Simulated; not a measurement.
# The cost of calculations on AlSnSiH4

AlSnSiH4 (SMILES [AlH3-][Sn+]=[SiH]) has 7 atoms, and is taken here as neutral and with spin multiplicity 2. A run at the r²SCAN-D4/def2-SVP level (82 basis functions) took 3.6 s, on 1 thread of an Intel Xeon Platinum 8488C (Sapphire Rapids). Every run below took under ten seconds.

Neighbour distances: Sn–Si 2.50 Å, Al–Sn 2.72 Å, Si–H 1.53 Å, Al–H 1.57 to 1.64 Å. Single points, run with an electronic-structure code. Settings: unrestricted. Hardware for each run: 1 thread of an Intel Xeon Platinum 8488C (Sapphire Rapids).
- r²SCAN-D4 (def2-SVP, 82 functions; no search from other starts; core potential): 3.6 s; energy −748.38831 hartree
- HF (STO-3G, 49 functions): 8.7 s; energy −6490.09562 hartree

No cost ratio is given, since the runs differ in settings. ⟨S²⟩ of the unrestricted determinant reaches 0.90, against 0.75 for a pure spin state.

The r²SCAN-D4/def2-SVP run was launched with `dft run input.yaml --threads 1 --pin off --max-ram 2610MiB --events-out events.jsonl --progress --plain --runs-dir runs`.

Each time is the wall time of a single run on a host shared with other jobs, which makes it rough. The times of the program are those of a development build of December 2026. Unless noted, its times include a search for a lower state from other starts. The results hold for the settings shown, and need not be converged.
